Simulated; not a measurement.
# How long does r²SCAN take for SmRh3B2?

The system is a crystal of composition SmRh3B2. A run at the r²SCAN level (6 atoms, 4×4×6 k mesh) needed 12 s, on 2 threads of an Arm Neoverse V2.

Cell: 6 atoms, space group P6/mmm, edges of 5.433, 5.433 and 3.109 Å, angles of 90°, 90° and 120°, 13.25 Å³ per atom. Single points with forces and stress, computed with an electronic-structure code. Settings: no spin polarisation.
- PBE (plane waves to 420 eV with PAW; 5×5×8 mesh): 5.2 s on 2 threads of an AMD EPYC 7R43 (Zen 3); no gap, pressure 0.3 GPa
- r²SCAN (plane waves to 500 eV with PAW; 4×4×6 mesh; also fields on a grid): 12 s on 2 threads of an Arm Neoverse V2; no gap, pressure −1.2 GPa

No ratio is drawn from the two times, since the runs differ in hardware and settings.

The r²SCAN run was launched with `dft run input.yaml --threads 2 --pin off --max-ram 5120MiB --backend cpu --events-out ev --progress --plain --runs-dir out`.

Each time is the wall time of a single run on a host shared with other jobs, which makes it rough. The times of the program are those of a development build of December 2026. Results belong to these settings; their convergence is not shown here.
